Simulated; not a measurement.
# C2H6BGaS: results and run times by method

C2H6BGaS (SMILES C[BH][Ga]1[CH2][S]1) has 11 atoms, and is taken here as neutral and with spin multiplicity 3, which need not be its ground state. A run at the ωB97M-V/aug-cc-pVTZ level (385 basis functions) took 7.7 min, on 4 threads of an Arm Neoverse V1. Every run below took under ten minutes.

Neighbour distances include: Ga–S 2.19 Å, Ga–C 1.95 Å, Ga–B 2.04 Å, C–S 1.85 Å. Single point with forces, run with an electronic-structure code. Settings: 6-31G* (104 functions); unrestricted. wPBEh took 12 s on 4 threads of an Arm Neoverse V1. Result: energy −2426.79372 hartree, dipole 3.91 D.

Another geometry was used too. Neighbour distances include: Ga–S 2.15 Å, Ga–C 1.90 Å, Ga–B 2.09 Å, C–S 1.90 Å. The geometry need not be a minimum. Single point, run with an electronic-structure code. Settings: aug-cc-pVTZ (385 functions); unrestricted. ωB97M-V took 7.7 min on 4 threads of an Arm Neoverse V1. Result: energy −2427.46541 hartree.

The ωB97M-V/aug-cc-pVTZ run was launched with `dft run in.yaml --threads 4 --pin off --events-out ev --progress --plain --max-ram 10444MiB`.

Each time is the wall time of a single run on a host shared with other jobs, which makes it rough. The times of the program are those of a development build of December 2026. Unless noted, its times include a search for a lower state from other starts. The results hold for the settings shown, and need not be converged.
